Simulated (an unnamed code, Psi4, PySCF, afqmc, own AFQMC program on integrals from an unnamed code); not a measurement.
# CuCl at 15 levels of theory: results, times and hardware

CuCl has 2 atoms, and is taken here with a charge of +1 and with spin multiplicity 2. A run at the CCSD(T)/def2-QZVPP level (170 basis functions) needed 78 s in the unnamed code, on one NVIDIA H100 GPU and 2 threads of an AMD EPYC 7R13 (Zen 3).

Neighbour distances: Cu–Cl 2.14 Å. Single points, computed with the unnamed code. Settings: unrestricted.

| Method | Basis | Energy (hartree) | Correlation energy (hartree) | Wall time | Hardware | Notes |
| --- | --- | --- | --- | --- | --- | --- |
| BLYP | def2-QZVPP (170 functions) | −2100.57109 | – | 10 s | 1 × NVIDIA H100 + 2 threads, AMD EPYC 7R13 (Zen 3) |  |
| PBE | def2-QZVPP (170 functions) | −2100.03724 | – | 11 s | 1 × NVIDIA H100 + 2 threads, AMD EPYC 7R13 (Zen 3) |  |
| B97M-V | def2-QZVPP (170 functions) | −2099.99897 | – | 9.0 s | 1 × NVIDIA H100 + 2 threads, AMD EPYC 7R13 (Zen 3) |  |
| r²SCAN | def2-QZVPP (170 functions) | −2100.41891 | – | 11 s | 1 × NVIDIA H100 + 2 threads, AMD EPYC 7R13 (Zen 3) |  |
| HF | def2-QZVPP (170 functions) | −2098.23782 | – | 47 s | 1 thread, AMD EPYC 7R13 (Zen 3) |  |
| B3LYP | def2-QZVPP (170 functions) | −2100.52687 | – | 4.3 s | 1 × NVIDIA H100 + 2 threads, AMD EPYC 7R13 (Zen 3) |  |
| PBE0 | def2-QZVPP (170 functions) | −2100.06617 | – | 2.3 s | 1 × NVIDIA H100 + 2 threads, AMD EPYC 7R13 (Zen 3) |  |
| ωB97M-V | def2-QZVPP (170 functions) | −2100.34657 | – | 8.5 s | 1 × NVIDIA H100 + 2 threads, AMD EPYC 7R13 (Zen 3) |  |
| B2PLYP | def2-QZVPP (170 functions) | −2100.06501 | – | 9.0 s | 1 × NVIDIA H100 + 2 threads, AMD EPYC 7R13 (Zen 3) | 14 frozen orbitals |
| RPA@PBE | def2-SVP (49 functions) | −2098.32780 | −0.59371 | 15 s | 1 thread, Arm Neoverse V1 | 14 frozen orbitals |
| CCSD(T) | def2-QZVPP (170 functions) | −2098.88975 | −0.66317 | 78 s | 1 × NVIDIA H100 + 2 threads, AMD EPYC 7R13 (Zen 3) | 14 frozen orbitals |
| CCSDT(Q) | def2-SVP (49 functions) | −2098.18276 | −0.39479 | 90 s | 1 thread, Arm Neoverse V1 | 14 frozen orbitals |

No ratio to PBE/def2-QZVPP is drawn for the higher levels, because of different hardware or settings or searches for a lower state. Some correlated runs don't start from the lowest Hartree–Fock determinant.

The geometry is the same as above. Single point, run with afqmc (an in-house AFQMC program). Settings: def2-SVP (49 functions); unrestricted; 17 correlated electrons; integrals made beforehand. AFQMC/HF (phaseless, with the HF trial state; statistical error 1.75 millihartree) result: energy −2098.19734 hartree.

Another geometry was used too. Neighbour distances: Cu–Cl 2.08 Å. Single points, computed with Psi4 1.11. Settings: cc-pVTZ (102 functions); unrestricted.

| Method | Energy (hartree) | Correlation energy (hartree) | Notes |
| --- | --- | --- | --- |
| HF | −2098.21548 | – |  |
| ωB97M-V | −2100.34187 | – |  |
| B2PLYP | −2100.17019 | – | 10 frozen orbitals; density fitting for correlation |
| MP3 | −2099.08373 | −0.86826 | 10 frozen orbitals |

No ratio to HF is drawn for ωB97M-V, B2PLYP or MP3, since the runs differ in hardware and settings.

The geometry is the same as just above. Single points, computed with PySCF 2.14.0. Settings: cc-pVTZ (102 functions); unrestricted. Hardware for each run: 1 thread of an Arm Neoverse V1.

| Method | Energy (hartree) | Notes |
| --- | --- | --- |
| revPBE | −2100.28239 |  |
| r²SCAN | −2100.41184 |  |
| PBE0 | −2100.06015 |  |
| B2PLYP | −2100.14176 | 10 frozen orbitals |

The CCSD(T)/def2-QZVPP run was launched with `dft run in.yaml --threads 2 --pin off --events-out ev --progress --plain --max-ram 23808MiB --backend cuda --devices 0, --max-vram 18GiB`.

Each time is the wall time of a single run on a host shared with other jobs, which makes it rough. Other jobs may have used the GPU too. The times of the unnamed code are those of a development build of December 2026. Unless noted, its times include a search for a lower state from other starts. The results hold for the settings shown, and need not be converged.
